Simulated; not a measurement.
# C3H8O4S: results and run times by method

C3H8O4S (SMILES CCOCS(=O)(=O)O) has 16 atoms, and is taken here as neutral and with spin multiplicity 1. A run at the CCSD(T)/def2-SVP level (156 basis functions) needed 64 s, on 4 threads of an Arm Neoverse V1. Every run below took under five minutes.

Neighbour distances include: S–O 1.45 to 1.64 Å, C–S 1.84 Å, C–O 1.38 to 1.44 Å, C–C 1.51 Å. Single points, run with an electronic-structure code. Each one ran with 4 threads of an Arm Neoverse V1.

| Method | Basis | Energy (hartree) | Correlation energy (hartree) | Wall time | Notes |
| --- | --- | --- | --- | --- | --- |
| MP2 | def2-TZVPP (371 functions) | −817.04913 | −1.66337 | 12 s | 12 frozen orbitals |
| CCSD(T) | def2-SVP (156 functions) | −816.08326 | −1.40406 | 64 s | 12 frozen orbitals |

No cost ratio is given, since the runs differ in settings.

Another geometry was used too. Neighbour distances include: S–O 1.42 to 1.61 Å, C–S 1.83 Å, C–O 1.37 to 1.43 Å, C–C 1.52 Å. Single point, computed with an electronic-structure code. Settings: def2-SVP (156 functions); no search from other starts. r²SCAN-D4 took 2.5 s on 4 threads of an Arm Neoverse V1. Result: energy −817.45661 hartree.

The CCSD(T)/def2-SVP run was launched with `dft run input.yaml --threads 4 --pin off --max-ram 7830MiB --events-out events.jsonl --progress --plain --runs-dir runs`.

Each time is the wall time of a single run on a host shared with other jobs, which makes it rough. The times of the program are those of a development build of December 2026. Unless noted, its times include a search for a lower state from other starts. Results belong to these settings; their convergence is not shown here.
